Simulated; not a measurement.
How long does B3LYP take for C2H4NO?

C2H4NO (SMILES NC=[C-]O) has 8 atoms, and is taken here with a charge of −1 and with spin multiplicity 1. A geometry optimisation at the B3LYP-D4/def2-SVP level (76 basis functions) finished in 19 s, on 1 thread of an Arm Neoverse V2. Every run below took under a minute.

Neighbour distances at the start include: C–O 1.52 Å, C–N 1.48 Å, C–C 1.33 Å, O–H 0.96 Å. Geometry optimisations, computed with an electronic-structure code.

Method    Basis                    Energy (hartree)  Wall time  Hardware                                                Notes
PBE-D4    def2-SVP (76 functions)  −208.09585        13 s       1 thread, Arm Neoverse V1                               no search from other starts
B3LYP-D4  def2-SVP (76 functions)  −208.34495        19 s       1 thread, Arm Neoverse V2
r²SCANh   6-31G (44 functions)     −208.28458        37 s       1 thread, Intel Xeon at 2.5 GHz (Skylake/Cascade Lake)

No ratio to PBE-D4/def2-SVP is drawn for B3LYP-D4/def2-SVP or r²SCANh/6-31G, since the runs differ in hardware and settings.

The B3LYP-D4/def2-SVP run was launched with:
    dft run input.yaml --threads 1 --pin off --max-ram 2048MiB --backend cpu --events-out ev --progress --plain --runs-dir out

Times are wall-clock times, each measured once on a shared host, where other jobs can slow it. The times of the program are those of a development build of December 2026. Unless noted, its times include a search for a lower state from other starts. Results belong to these settings; their convergence is not shown here.
